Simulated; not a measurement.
How long does r²SCAN take for CH6InSi2?

CH6InSi2 has 10 atoms, and is taken here with a charge of +1 and with spin multiplicity 1. A run at the r²SCAN-D4/def2-SVP level (106 basis functions) finished in 2.2 s, on 2 threads of an Intel Xeon Platinum 8259CL (Cascade Lake). Every run below took under ten seconds.

Neighbour distances: In–Si 2.92 Å, Si–C 1.82 to 2.08 Å, Si–H 1.45 to 1.49 Å, C–H 1.09 Å. Single points, run with an electronic-structure code. Hardware for each run: 2 threads of an Intel Xeon Platinum 8259CL (Cascade Lake).

Method     Basis                     Energy (hartree)  HOMO–LUMO gap (eV)  Wall time  Notes
r²SCAN-D4  def2-SVP (106 functions)  −810.33024        2.15                2.2 s      no search from other starts; core potential
HF         STO-3G (56 functions)     −6294.76139       –                   0.97 s

No ratio is drawn from the two times, since the runs differ in settings.

The r²SCAN-D4/def2-SVP run was launched with:
    dft run input.yaml --threads 2 --pin off --max-ram 4350MiB --events-out events.jsonl --progress --plain --runs-dir runs

Each time is the wall time of a single run on a shared host, where other jobs can slow it. The times of the program are those of a development build of December 2026. Unless noted, its times include a search for a lower state from other starts. The results hold for the settings shown, and need not be converged.
